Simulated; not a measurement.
# The cost of calculations on C2H10B2Si

C2H10B2Si (SMILES BC(B)C[SiH3]) has 15 atoms, and is taken here as neutral and with spin multiplicity 1. A run at the r²SCAN-D4/def2-SVP level (124 basis functions) needed 4.5 s, on 2 threads of an Intel Xeon at 2.5 GHz (Skylake/Cascade Lake).

Neighbour distances include: Si–C 1.90 Å, C–C 1.54 Å, B–C 1.57 Å, Si–H 1.46 to 1.47 Å. Single points, computed with an electronic-structure code. Each one ran with 2 threads of an Intel Xeon at 2.5 GHz (Skylake/Cascade Lake).

| Method | Basis | Energy (hartree) | Wall time | Notes |
| --- | --- | --- | --- | --- |
| r²SCAN-D4 | def2-SVP (124 functions) | −421.05193 | 4.5 s | no search from other starts |
| HF | STO-3G (39 functions) | −414.96459 | 0.76 s |  |

No cost ratio is given, since the runs differ in settings.

The r²SCAN-D4/def2-SVP run was launched with `dft run input.yaml --threads 2 --pin off --max-ram 4350MiB --events-out events.jsonl --progress --plain --runs-dir runs`.

Times are wall-clock times, each measured once on a host shared with other jobs, which makes it rough. The times of the program are those of a development build of December 2026. Unless noted, its times include a search for a lower state from other starts. Results belong to these settings; their convergence is not shown here.
